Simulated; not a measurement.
NiF3 at 2 levels of theory: results, times and hardware

The system is a crystal of composition NiF3. A run at the r²SCAN level (8 atoms, 8×8×8 k mesh) took 2.9 min, on 1 thread of an Intel Xeon at 2.7 GHz. Every run below took under five minutes.

Starting cell: 8 atoms, space group I4/mcm, edges of 4.892 Å, angles of 113.7°, 113.7° and 101.3°, 11.09 Å³ per atom. Relaxation of cell and atoms, computed with an electronic-structure code. Further output: populations. Settings: plane waves to 420 eV with PAW; a 3×3×3 k mesh; spin-polarised. PBE took 88 s on 1 thread of an Intel Xeon at 2.7 GHz. Result: relaxed volume 12.47 Å³/atom, no gap, net moment 2.25 μB.

Another cell: 8 atoms, space group I4/mcm, edges of 5.231 Å, angles of 121.1°, 121.1° and 88.1°, 12.43 Å³ per atom. Single point with forces, stress and populations, run with an electronic-structure code. Settings: plane waves to 500 eV with PAW; an 8×8×8 k mesh; spin-polarised. r²SCAN took 2.9 min on 1 thread of an Intel Xeon at 2.7 GHz. Result: no gap, pressure −5.3 GPa, largest force 0.203 eV/Å, net moment 2.00 μB.

The r²SCAN run was launched with:
    dft run input.yaml --threads 1 --pin off --max-ram 2560MiB --backend cpu --events-out ev --progress --plain --runs-dir out

Each time is the wall time of a single run on a host shared with other jobs, which makes it rough. The program was a development build of December 2026, and later builds may differ in speed. With spin, its times can include a search for a lower state. The 3×3×3 mesh is coarse, and a denser one would cost more. Some runs may not have reached the lowest state. Results belong to these settings; their convergence is not shown here.
